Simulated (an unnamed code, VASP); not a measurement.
# How long does r²SCAN take for LiTaS2?

The system is a crystal of composition LiTaS2. A relaxation of cell and atoms at the r²SCAN+rVV10 level (8 atoms, 6×6×6 k mesh) needed 66 s in the unnamed code, on 4 threads of an Intel Xeon Platinum 8259CL (Cascade Lake).

Starting cell: 8 atoms, space group I-42d, edges of 6.419 Å, angles of 127.6°, 127.6° and 77.2°, 20.12 Å³ per atom. Relaxation of cell and atoms, computed with the unnamed code. Further output: fields on a grid. Settings: plane waves to 500 eV with PAW; a 6×6×6 k mesh; no spin polarisation. r²SCAN+rVV10 took 66 s on 4 threads of an Intel Xeon Platinum 8259CL (Cascade Lake). Result: relaxed volume 20.30 Å³/atom, no gap.

The cell is the same as at the start above. Single point with forces, stress and fields on a grid, run with VASP 6.6.1. Settings: plane waves to 750 eV with PAW (Li_sv, S, Ta_pv); a 6×6×6 k mesh; no spin polarisation; PBEsol. Result: no gap, pressure 0.1 GPa, largest force 0.023 eV/Å.

The r²SCAN+rVV10 run was launched with `dft run input.yaml --threads 4 --pin off --max-ram 4608MiB --backend cpu --events-out ev --progress --plain --runs-dir out`.

Each time is the wall time of a single run on a host shared with other jobs, which makes it rough. The unnamed code was a development build of December 2026, and later builds may differ in speed. The results hold for the settings shown, and need not be converged.
